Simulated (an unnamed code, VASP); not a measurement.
# The cost of calculations on Hg2SnTe4

The system is a crystal of composition Hg2SnTe4. A relaxation of cell and atoms at the r²SCAN+rVV10 level (7 atoms, 6×6×6 k mesh) finished in 73 s in the unnamed code, on 4 threads of an Intel Xeon 6975P-C (Granite Rapids).

Starting cell: 7 atoms, space group I4/mmm, edges of 6.529 Å, angles of 102.7°, 102.7° and 124.1°, 29.08 Å³ per atom. Relaxation of cell and atoms, run with the unnamed code. Settings: plane waves to 500 eV with PAW; a 6×6×6 k mesh; no spin polarisation. r²SCAN+rVV10 took 73 s on 4 threads of an Intel Xeon 6975P-C (Granite Rapids). Result: relaxed volume 30.56 Å³/atom, no gap.

The cell is the same as at the start above. Single point with forces and stress, computed with VASP 6.6.1. Settings: plane waves to 500 eV with PAW (Hg, Sn_d, Te); a 4×4×4 k mesh; no spin polarisation; PBEsol. Result: no gap, pressure 0.1 GPa, largest force 0.010 eV/Å.

The r²SCAN+rVV10 run was launched with `dft run input.yaml --threads 4 --pin off --max-ram 4608MiB --backend cpu --events-out ev --progress --plain --runs-dir out`.

Each time is the wall time of a single run on a host shared with other jobs, which makes it rough. The times of the unnamed code are those of a development build of December 2026. Results belong to these settings; their convergence is not shown here.
